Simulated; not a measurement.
# CH3ClIn: results and run times by method

CH3ClIn has 6 atoms, and is taken here with a charge of +1 and with spin multiplicity 1. A run at the CCSD(T)/def2-TZVPP level (165 basis functions) finished in 12 s, on 2 threads of an AMD EPYC 9R45 (Zen 5). Every run below took under a minute.

Neighbour distances: In–C 2.39 Å, C–Cl 1.60 Å, Cl–H 1.39 Å, C–H 1.09 Å. Single points, computed with an electronic-structure code. Settings: def2-TZVPP (165 functions); core potential. Hardware for each run: 2 threads of an AMD EPYC 9R45 (Zen 5).

| Method | Energy (hartree) | Correlation energy (hartree) | HOMO–LUMO gap (eV) | Wall time | Notes |
| --- | --- | --- | --- | --- | --- |
| PBE-D4 | −689.57598 | – | – | 0.65 s |  |
| r²SCAN-D4 | −689.81263 | – | – | 1.1 s |  |
| B3LYP-D4 | −689.89051 | – | – | 1.0 s |  |
| PBE0-D4 | −689.59775 | – | 4.82 | 0.90 s |  |
| ωB97M-V | −689.68120 | – | – | 2.9 s |  |
| CCSD(T) | −688.55963 | −0.70936 | – | 12 s | 10 frozen orbitals |

At the same numerical settings on the same kind of machine, ωB97M-V took about 2.5 times as long as r²SCAN-D4, and CCSD(T) about 10 times. No ratio to r²SCAN-D4 is drawn for PBE0-D4, because of a very short run.

The CCSD(T) run was launched with `dft run in.yaml --threads 2 --pin off --events-out ev --progress --plain --max-ram 4352MiB`.

Each time is the wall time of a single run on a shared host, where other jobs can slow it. The program was a development build of December 2026, and later builds may differ in speed. Unless noted, its times include a search for a lower state from other starts. Results belong to these settings; their convergence is not shown here.
